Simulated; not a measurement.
# Ga9N10H26 at 2 levels of theory: results, times and hardware

Ga9N10H26 has 45 atoms, and is taken here with a charge of +2 and with spin multiplicity 2. A run at the PBE0-D4/def2-TZVP level (898 basis functions) took 52 s, on one NVIDIA H100 GPU and 5 threads of an AMD EPYC 7R13 (Zen 3).

Neighbour distances: Ga–N 1.91 to 2.08 Å, Ga–H 1.55 to 1.59 Å, N–H 1.02 to 1.03 Å. Single points, computed with an electronic-structure code. Settings: def2-TZVP (898 functions); unrestricted; no search from other starts; density fitting. Hardware for each run: one NVIDIA H100 GPU and 5 threads of an AMD EPYC 7R13 (Zen 3).
- PBE-D4 (started from an earlier run): 35 s; energy −17883.85866 hartree
- PBE0-D4: 52 s; energy −17884.24484 hartree

No ratio is drawn from the two times, since the runs differ in settings. A busy host probably lengthened the run of PBE-D4.

The PBE0-D4 run was launched with `dft run in.yaml --threads 5 --pin off --events-out ev --progress --plain --max-ram 66560MiB --backend cuda --devices 0, --max-vram 37GiB`.

Each time is the wall time of a single run on a shared host, where other jobs can slow it. Other jobs may have used the GPU too. The program was a development build of December 2026, and later builds may differ in speed. Results belong to these settings; their convergence is not shown here.
